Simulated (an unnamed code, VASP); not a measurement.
# LaYN2 at 5 levels of theory: results, times and hardware

The system is a crystal of composition LaYN2. A run at the G₀W₀@PBE level (4 atoms, 6×6×2 k mesh) took 24 min in VASP, with 1 MPI rank on an Intel Xeon.

Cell: 4 atoms, space group P3m1, edges of 4.052, 4.052 and 5.543 Å, angles of 90°, 90° and 120°, 19.70 Å³ per atom. Single points, computed with VASP 6.6.1. Settings: no spin polarisation.

| Method | Basis | k mesh | Gap (eV) | Pressure (GPa) | Largest force (eV/Å) | Wall time | Hardware | Notes |
| --- | --- | --- | --- | --- | --- | --- | --- | --- |
| PBE | PAW (La, N, Y_sv), 600 eV | 6×6×4 | 1.83 | 0.3 | 0.018 | 59 s | 1 MPI rank, Intel Xeon | also forces, stress and fields on a grid |
| HSE06 | PAW (La, N, Y_sv), 520 eV | 6×6×2 | 2.82 | −0.9 | 0.093 | 50 min | 1 MPI rank, AMD EPYC (Zen 5) | also forces, stress and fields on a grid |
| HSE06 | PAW (La, N, Y_sv), 520 eV | 6×6×4 | 2.82 | −1.2 | 0.120 | 3.1 h | 1 MPI rank, AMD EPYC (Zen 5) | also forces and stress |
| G₀W₀@PBE | PAW (La_GW, N_GW, Y_sv_GW), 500 eV | 6×6×2 | 2.31 | – | – | 24 min | 1 MPI rank, Intel Xeon | 222 bands; screening to 60 eV; PRECFOCK = Fast |

No ratio to PBE is drawn for HSE06 (6×6×2 mesh), HSE06 (6×6×4 mesh) or G₀W₀@PBE, since the runs differ in hardware or settings. The 2.31 eV of G₀W₀@PBE is a quasiparticle gap; its starting point has 1.81 eV. The times of HSE06 (6×6×2 mesh) and HSE06 (6×6×4 mesh) include a first step with PBE, which took 30 s and 42 s. Of the 24 min for G₀W₀@PBE, the GW step itself took 20 min.

The cell is the same as above. Single points with forces and stress, computed with the unnamed code. Settings: a 6×6×4 k mesh; no spin polarisation.

| Method | Basis | Gap (eV) | Pressure (GPa) | Largest force (eV/Å) | Notes |
| --- | --- | --- | --- | --- | --- |
| PBE | PAW, 420 eV | 1.81 | 0.6 | 0.029 | also fields on a grid |
| r²SCAN | PAW, 500 eV | 2.16 | 0.0 | 0.003 |  |
| PBE0 | PAW, 420 eV | 3.50 | −0.9 | 0.110 | also bands on a path |

No ratio to PBE is drawn for r²SCAN or PBE0, since the runs differ in hardware and settings. The gap is 1.69 eV wider with PBE0 than with PBE.

Starting cell: 4 atoms, space group P3m1, edges of 4.027, 4.027 and 5.674 Å, angles of 90°, 90° and 120°, 19.92 Å³ per atom. Relaxation of cell and atoms, computed with the unnamed code. Settings: plane waves to 500 eV with PAW; a 6×6×4 k mesh; no spin polarisation; r²SCAN. Result: relaxed volume 19.70 Å³/atom, gap 2.16 eV.

Each step of the G₀W₀@PBE run was launched with `mpirun -np 1 vasp_std > vasp.out`.

Times are wall-clock times, each measured once on a shared host, where other jobs can slow it. The unnamed code was a development build of December 2026. Gaps are read on the k mesh, which can miss the band edges. The results hold for the settings shown, and need not be converged.
